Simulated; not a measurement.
# C14H31ClSi at 3 levels of theory: results, times and hardware

C14H31ClSi has 47 atoms, and is taken here with a charge of −1 and with spin multiplicity 2. A run at the PBE0-D4/def2-TZVP level (694 basis functions) finished in 12 s, on one NVIDIA H100 GPU and 2 threads of an AMD EPYC 7R13 (Zen 3). Every run below took under a minute.

Neighbour distances: Si–Cl 2.11 Å, Si–C 1.88 to 1.89 Å, C–C 1.53 to 1.54 Å, C–H 1.11 to 1.12 Å. Single points, run with an electronic-structure code. Settings: def2-TZVP (694 functions); unrestricted; no search from other starts; density fitting. Hardware for each run: one NVIDIA H100 GPU and 2 threads of an AMD EPYC 7R13 (Zen 3).

| Method | Energy (hartree) | Wall time | Notes |
| --- | --- | --- | --- |
| PBE-D4 | −1301.03349 | 13 s | started from an earlier run |
| PBE0-D4 | −1301.18992 | 12 s |  |
| r²SCANh-D4 | −1301.69602 | 16 s | started from an earlier run |

No ratio to PBE-D4 is drawn for PBE0-D4 or r²SCANh-D4, because of different settings or a start from an earlier run. The highest filled level lies above zero in at least one run, where the extra charge is then held only by the finite basis.

The PBE0-D4 run was launched with `dft run in.yaml --threads 2 --pin off --events-out ev --progress --plain --max-ram 32768MiB --backend cuda --devices 0, --max-vram 18GiB`.

Times are wall-clock times, each measured once on a shared host, where other jobs can slow it. Other jobs may have used the GPU too. The program was a development build of December 2026, and later builds may differ in speed. Results belong to these settings; their convergence is not shown here.
